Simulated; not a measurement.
# What r²SCAN and PBE0 cost for CH5AlFO

CH5AlFO (SMILES [CH3][Al]([OH2+])[F]) has 9 atoms, and is taken here with a charge of +1 and with spin multiplicity 3, which need not be its ground state. A run at the PBE0/def2-TZVPD level (205 basis functions) finished in 9.9 s, on 2 threads of an AMD EPYC 7R43 (Zen 3). Every run below took under a minute.

Neighbour distances include: Al–F 1.65 Å, Al–O 1.90 Å, Al–C 1.91 Å, O–H 0.98 Å. Single point, run with an electronic-structure code. Settings: def2-TZVPD (205 functions); unrestricted. PBE0 took 9.9 s on 2 threads of an AMD EPYC 7R43 (Zen 3). Result: energy −457.99308 hartree.

Another geometry was used too. Neighbour distances include: Al–F 1.64 Å, Al–O 1.86 Å, Al–C 1.95 Å, O–H 0.97 to 0.98 Å. Single point, run with an electronic-structure code. Settings: def2-SVP (85 functions); unrestricted; no search from other starts. r²SCAN-D4 took 3.6 s on 2 threads of an AMD EPYC 7R43 (Zen 3). Result: energy −457.85460 hartree.

The PBE0/def2-TZVPD run was launched with `dft run input.yaml --threads 2 --pin off --max-ram 4350MiB --events-out events.jsonl --progress --plain --runs-dir runs`.

Times are wall-clock times, each measured once on a shared host, where other jobs can slow it. The times of the program are those of a development build of December 2026. Unless noted, its times include a search for a lower state from other starts. The results hold for the settings shown, and need not be converged.
